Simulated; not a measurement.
# Timings for C2F3Si: r²SCAN, MP2 and more

C2F3Si (SMILES FC#C[Si](F)F) has 6 atoms, and is taken here as neutral and with spin multiplicity 2. A run at the MP2/def2-TZVPP level (197 basis functions) finished in 8.4 s, on 2 threads of an Arm Neoverse V1. Every run below took under a minute.

Neighbour distances: Si–F 1.61 Å, Si–C 1.81 Å, C–F 1.28 Å, C–C 1.21 Å. Single points, computed with an electronic-structure code. Settings: unrestricted. Hardware for each run: 2 threads of an Arm Neoverse V1.

| Method | Basis | Energy (hartree) | Correlation energy (hartree) | Dipole (D) | Wall time | Notes |
| --- | --- | --- | --- | --- | --- | --- |
| PBE0 | def2-TZVPD (237 functions) | −664.90568 | – | 1.96 | 12 s | also forces |
| MP2 | def2-TZVPP (197 functions) | −664.29624 | −1.12411 | – | 8.4 s | 10 frozen orbitals |
| CCSD(T) | def2-SVP (88 functions) | −663.48800 | −0.90300 | – | 20 s | 10 frozen orbitals |

No ratio to PBE0/def2-TZVPD is drawn for MP2/def2-TZVPP or CCSD(T)/def2-SVP, since the runs differ in settings.

Another geometry was used too. Neighbour distances: Si–F 1.60 Å, Si–C 1.83 Å, C–F 1.28 Å, C–C 1.20 Å. Single point, run with an electronic-structure code. Settings: def2-SVP (88 functions); unrestricted; no search from other starts. r²SCAN-D4 took 2.7 s on 2 threads of an Arm Neoverse V1. Result: energy −664.63388 hartree.

The MP2/def2-TZVPP run was launched with `dft run input.yaml --threads 2 --pin off --max-ram 4350MiB --events-out events.jsonl --progress --plain --runs-dir runs`.

Times are wall-clock times, each measured once on a host shared with other jobs, which makes it rough. The times of the program are those of a development build of December 2026. Unless noted, its times include a search for a lower state from other starts. Results belong to these settings; their convergence is not shown here.
